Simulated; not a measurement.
# The cost of calculations on Si2NH7O3

Si2NH7O3 has 13 atoms, and is taken here with a charge of +1 and with spin multiplicity 2. A run at the CCSD(T)/def2-TZVPP level (306 basis functions) took 42 s, on one NVIDIA H100 GPU and 2 threads of an AMD EPYC 7R13 (Zen 3). Every run below took under a minute.

Neighbour distances include: Si–O 1.63 to 1.66 Å, Si–N 1.71 to 1.72 Å, Si–H 1.48 to 1.49 Å, O–H 0.96 Å. Single points, computed with an electronic-structure code. Settings: unrestricted. Each run used one NVIDIA H100 GPU and 2 threads of an AMD EPYC 7R13 (Zen 3).

| Method | Basis | Energy (hartree) | Correlation energy (hartree) | Wall time | Notes |
| --- | --- | --- | --- | --- | --- |
| PBE-D4 | def2-TZVPP (306 functions) | −863.03755 | – | 16 s |  |
| r²SCAN-D4 | def2-TZVPP (306 functions) | −863.45023 | – | 17 s |  |
| B3LYP-D4 | def2-TZVPP (306 functions) | −863.69070 | – | 18 s |  |
| PBE0-D4 | def2-TZVPP (306 functions) | −863.08443 | – | 13 s |  |
| ωB97M-V | def2-TZVPP (306 functions) | −863.49297 | – | 9.5 s |  |
| B2PLYP | def2-TZVPP (306 functions) | −863.19785 | – | 7.5 s | 14 frozen orbitals |
| MP2 | def2-QZVPP (578 functions) | −862.28017 | −1.20838 | 12 s | 14 frozen orbitals |
| CCSD(T) | def2-TZVPP (306 functions) | −862.24370 | −1.20474 | 42 s | 14 frozen orbitals |

No ratio to PBE-D4/def2-TZVPP is drawn for the higher levels, because of different settings or searches for a lower state.

The CCSD(T)/def2-TZVPP run was launched with `dft run in.yaml --threads 2 --pin off --events-out ev --progress --plain --max-ram 32768MiB --backend cuda --devices 0, --max-vram 18GiB`.

Times are wall-clock times, each measured once on a shared host, where other jobs can slow it. Other jobs may have used the GPU too. The program was a development build of December 2026, and later builds may differ in speed. Unless noted, its times include a search for a lower state from other starts. Results belong to these settings; their convergence is not shown here.
